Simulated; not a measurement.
# Timings for B12: PBE, CCSD(T) and more

B12 has 12 atoms, and is taken here as neutral and with spin multiplicity 5, which need not be its ground state. A run at the CCSD(T)/def2-SVP level (168 basis functions) finished in 2.4 min, on 4 threads of an Arm Neoverse V2, building on an earlier run. Every run below took under five minutes.

Neighbour distances: B–B 1.54 to 1.89 Å. Single points, computed with an electronic-structure code. Settings: unrestricted; no search from other starts; started from an earlier run. Hardware for each run: 4 threads of an Arm Neoverse V2.

| Method | Basis | Energy (hartree) | Correlation energy (hartree) | Wall time | Notes |
| --- | --- | --- | --- | --- | --- |
| PBE-D4 | def2-TZVP (372 functions) | −297.49656 | – | 9.5 s |  |
| r²SCAN-D4 | def2-TZVP (372 functions) | −297.76325 | – | 20 s |  |
| HF | def2-TZVP (372 functions) | −295.82024 | – | 29 s |  |
| BHLYP-D4 | def2-TZVP (372 functions) | −297.74177 | – | 27 s |  |
| PBE0-D4 | def2-TZVP (372 functions) | −297.52925 | – | 19 s |  |
| CCSD(T) | def2-SVP (168 functions) | −296.58664 | −1.07817 | 2.4 min | 12 frozen orbitals |

No ratio to PBE-D4/def2-TZVP is drawn for the higher levels, because of different settings or a start from an earlier run. ⟨S²⟩ of the unrestricted determinant reaches 6.35, against 6.00 for a pure spin state.

The CCSD(T)/def2-SVP run was launched with `dft run in.yaml --threads 4 --pin off --events-out ev --progress --plain --max-ram 6963MiB`.

Each time is the wall time of a single run on a host shared with other jobs, which makes it rough. The program was a development build of December 2026, and later builds may differ in speed. Results belong to these settings; their convergence is not shown here.
